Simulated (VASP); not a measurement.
# Be3Pt at 2 levels of theory: results, times and hardware

The system is a crystal of composition Be3Pt. A run at the r²SCAN level (8 atoms, 10×10×10 shifted k mesh) finished in 2.6 min in VASP, with 1 MPI rank on an Intel Xeon. Every run below took under ten minutes.

Cell: 8 atoms, space group Pm-3n, edges of 4.336 Å, angles of 90°, 10.19 Å³ per atom. Single points, computed with VASP 6.6.1. Settings: no spin polarisation. Each one ran with 1 MPI rank on an Intel Xeon.
- PBE (plane waves to 600 eV with PAW (Be, Pt); 10×10×10 mesh): 76 s; no gap, pressure 0.0 GPa
- r²SCAN (plane waves to 660 eV with PAW (Be, Pt); 10×10×10 shifted mesh): 2.6 min; no gap, pressure −1.3 GPa

No ratio is drawn from the two times, since the runs differ in settings. The time of r²SCAN includes a first step with PBE, which took 48 s.

Starting cell: 8 atoms, space group Pm-3n, edges of 4.287 Å, angles of 90°, 9.85 Å³ per atom. Relaxation of cell and atoms, run with VASP 6.6.1. Settings: plane waves to 660 eV with PAW (Be, Pt); an 8×8×8 k mesh; no spin polarisation. r²SCAN took 7.4 min with 1 MPI rank on an Intel Xeon. Result: relaxed volume 10.11 Å³/atom, no gap.

The time of r²SCAN includes a first relaxation with PBE, which took 87 s.

Each step of the r²SCAN (single point) run was launched with `mpirun -np 1 vasp_std > vasp.out`.

Times are wall-clock times, each measured once on a shared host, where other jobs can slow it. Results belong to these settings; their convergence is not shown here.
